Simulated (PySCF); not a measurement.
# C4H3O3 at 3 levels of theory: results, times and hardware

C4H3O3 (SMILES O=C(O)C=CC#[O+]) has 10 atoms, and is taken here with a charge of +1 and with spin multiplicity 1. A run at the PBE0-D3(BJ)/def2-TZVP level (235 basis functions) needed 13 s in PySCF, on 1 thread of an Arm Neoverse V1. Every run below took under a minute.

Neighbour distances: C–O 1.12 to 1.33 Å, C–C 1.35 to 1.50 Å, O–H 0.97 Å, C–H 1.09 to 1.10 Å. Single points, run with PySCF 2.14.0 (with in-house routines). Settings: def2-TZVP (235 functions); density fitting. Hardware for each run: 1 thread of an Arm Neoverse V1.

| Method | Energy (hartree) | HOMO–LUMO gap (eV) | Wall time |
| --- | --- | --- | --- |
| OPBE | −379.55593 | 1.80 | 30 s |
| B97-2 | −379.60028 | 4.05 | 13 s |
| PBE0-D3(BJ) | −379.31858 | 4.40 | 13 s |

With matching settings and hardware, PBE0-D3(BJ) took about 0.41 times as long as OPBE. A ratio under one can come from fewer iterations or a quieter host.

Times are wall-clock times, each measured once on a host shared with other jobs, which makes it rough. Results belong to these settings; their convergence is not shown here.
